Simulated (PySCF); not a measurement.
# The cost of calculations on C6H6O3

C6H6O3 (SMILES CC(=O)Oc1ccco1) has 15 atoms, and is taken here as neutral and with spin multiplicity 1. A TDDFT calculation at the PBE0/def2-SVPD level (237 basis functions) finished in 78 s in PySCF, on 1 thread of an Arm Neoverse N1. Every run below took under five minutes.

Neighbour distances: C–O 1.20 to 1.36 Å, C–C 1.36 to 1.50 Å, C–H 1.07 to 1.09 Å. TDDFT calculation with polarisability and fields on a grid, run with PySCF 2.14.0 (with in-house routines). Settings: def2-SVPD (237 functions); density fitting. PBE0 (6 singlets and 2 triplets) took 78 s on 1 thread of an Arm Neoverse N1. Result: lowest singlet excitation 5.21 eV, HOMO–LUMO gap 6.00 eV.

Another geometry was used too. Neighbour distances: C–O 1.20 to 1.36 Å, C–C 1.36 to 1.50 Å, C–H 1.08 to 1.10 Å. TDDFT calculation with polarisability, computed with PySCF 2.14.0 (with in-house routines). Settings: def2-SVPD (237 functions); density fitting; continuum solvent, acetone. CAM-B3LYP (6 singlets) took 2.0 min on 1 thread of an Intel Xeon at 2.5 GHz. Result: lowest singlet excitation 5.53 eV, HOMO–LUMO gap 8.41 eV.

Times are wall-clock times, each measured once on a host shared with other jobs, which makes it rough. The results hold for the settings shown, and need not be converged.
